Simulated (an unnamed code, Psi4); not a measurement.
C5H12O2: results and run times by method

C5H12O2 has 19 atoms, and is taken here with a charge of +1 and with spin multiplicity 2. A run at the CCSD(T)/def2-TZVPP level (385 basis functions) took 4.2 min in the unnamed code, on one NVIDIA H100 GPU and 2 threads of an AMD EPYC 7R13 (Zen 3).

Neighbour distances: C–O 1.37 to 1.42 Å, C–C 1.51 to 1.52 Å, C–H 1.09 to 1.11 Å. Single points, computed with the unnamed code. Settings: unrestricted. Each one ran with one NVIDIA H100 GPU and 2 threads of an AMD EPYC 7R13 (Zen 3).

Method     Basis                       Energy (hartree)  Correlation energy (hartree)  Wall time  Notes
PBE-D4     def2-TZVPP (385 functions)  −347.56368        –                             23 s
r²SCAN-D4  def2-TZVPP (385 functions)  −347.78897        –                             25 s
B3LYP-D4   def2-TZVPP (385 functions)  −348.00440        –                             20 s
PBE0-D4    def2-TZVPP (385 functions)  −347.57905        –                             19 s
ωB97M-V    def2-TZVPP (385 functions)  −347.80522        –                             18 s
B2PLYP     def2-TZVPP (385 functions)  −347.67588        –                             8.0 s      7 frozen orbitals
MP2        def2-QZVPP (759 functions)  −347.24501        −1.37601                      15 s       7 frozen orbitals
CCSD(T)    def2-TZVPP (385 functions)  −347.26906        −1.41635                      4.2 min    7 frozen orbitals

No ratio to PBE-D4/def2-TZVPP is drawn for the higher levels, because of different settings or searches for a lower state.

Another geometry was used too. Neighbour distances: C–O 1.39 to 1.42 Å, C–C 1.51 Å, C–H 1.09 to 1.10 Å. Single point, computed with the unnamed code. Settings: STO-3G (47 functions); unrestricted. CCSDT (7 frozen orbitals) took 2.5 min on 4 threads of an Intel Xeon 6975P-C (Granite Rapids). Result: energy −341.91167 hartree, correlation energy −0.43120 hartree.

The geometry is the same as just above. Single points, computed with Psi4 1.11. Settings: def2-TZVP (289 functions); unrestricted; density fitting.

Method      Energy (hartree)  Correlation energy (hartree)  Notes
PBE         −347.54367        –                             also forces
r²SCAN      −347.77614        –                             also forces
HF          −345.84026        –                             also forces
ωB97X       −347.86580        –                             also forces
DSD-PBEP86  −347.33059        –                             7 frozen orbitals; density fitting for correlation
MP2         −347.09234        −1.25208                      7 frozen orbitals; density fitting for correlation

At the same numerical settings on the same kind of machine, r²SCAN took about as long as PBE. No ratio to PBE is drawn for ωB97X, DSD-PBEP86 or MP2, because of different hardware or settings or possibly different loads on the hosts.

The CCSD(T)/def2-TZVPP run was launched with:
    dft run in.yaml --threads 2 --pin off --events-out ev --progress --plain --max-ram 32768MiB --backend cuda --devices 0, --max-vram 18GiB

Each time is the wall time of a single run on a shared host, where other jobs can slow it. Other jobs may have used the GPU too. The times of the unnamed code are those of a development build of December 2026. Unless noted, its times include a search for a lower state from other starts. Results belong to these settings; their convergence is not shown here.
